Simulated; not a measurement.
# What LDA and CCSD(T) cost for C3H9FSi

C3H9FSi (SMILES C[SiH](C)CF) has 14 atoms, and is taken here as neutral and with spin multiplicity 1. A run at the CCSD(T)/def2-TZVPP level (292 basis functions) finished in 6.0 min, on 4 threads of an Arm Neoverse V1.

Neighbour distances: Si–C 1.87 to 1.90 Å, C–F 1.40 Å, Si–H 1.49 Å, C–H 1.09 to 1.10 Å. Single points, computed with an electronic-structure code. Each run used 4 threads of an Arm Neoverse V1.

| Method | Basis | Energy (hartree) | Correlation energy (hartree) | HOMO–LUMO gap (eV) | Dipole (D) | Wall time | Notes |
| --- | --- | --- | --- | --- | --- | --- | --- |
| LDA | def2-TZVPP (292 functions) | −506.23345 | – | 6.59 | – | 1.6 s |  |
| revPBE-D4 | def2-TZVPP (292 functions) | −509.07983 | – | 6.75 | – | 2.7 s |  |
| B97M-V | def2-TZVPP (292 functions) | −509.07802 | – | 7.33 | – | 12 s |  |
| r²SCAN-D4 | def2-TZVPP (292 functions) | −509.04312 | – | 7.52 | 2.09 | 6.5 s | also forces |
| HSE06-D4 | def2-TZVPP (292 functions) | −508.80600 | – | 8.28 | – | 4.6 s |  |
| LC-ωPBE | def2-TZVPP (292 functions) | −508.97276 | – | 13.91 | – | 3.4 s |  |
| PBE0-D4 | def2-TZVPP (292 functions) | −508.82511 | – | 9.05 | – | 4.1 s |  |
| PBE-QIDH | def2-TZVPP (292 functions) | −508.70517 | – | – | – | 8.0 s | 9 frozen orbitals |
| MP2 | def2-QZVPP (568 functions) | −508.32046 | −0.97232 | – | – | 34 s | 9 frozen orbitals |
| RPA@PBE | def2-TZVPP (292 functions) | −508.79028 | −1.51816 | – | – | 7.0 s | 9 frozen orbitals |
| CCSD(T) | def2-TZVPP (292 functions) | −508.32232 | −0.99332 | – | – | 6.0 min | 9 frozen orbitals |

At the same numerical settings on the same kind of machine, PBE-QIDH/def2-TZVPP took about 4.9 times as long as LDA/def2-TZVPP, RPA@PBE/def2-TZVPP about 4.2 times and CCSD(T)/def2-TZVPP about 220 times. No ratio to LDA/def2-TZVPP is drawn for r²SCAN-D4/def2-TZVPP or MP2/def2-QZVPP, since the runs differ in settings.

The CCSD(T)/def2-TZVPP run was launched with `dft run in.yaml --threads 4 --pin off --events-out ev --progress --plain --max-ram 10444MiB`.

Times are wall-clock times, each measured once on a host shared with other jobs, which makes it rough. The program was a development build of December 2026, and later builds may differ in speed. Unless noted, its times include a search for a lower state from other starts. The results hold for the settings shown, and need not be converged.
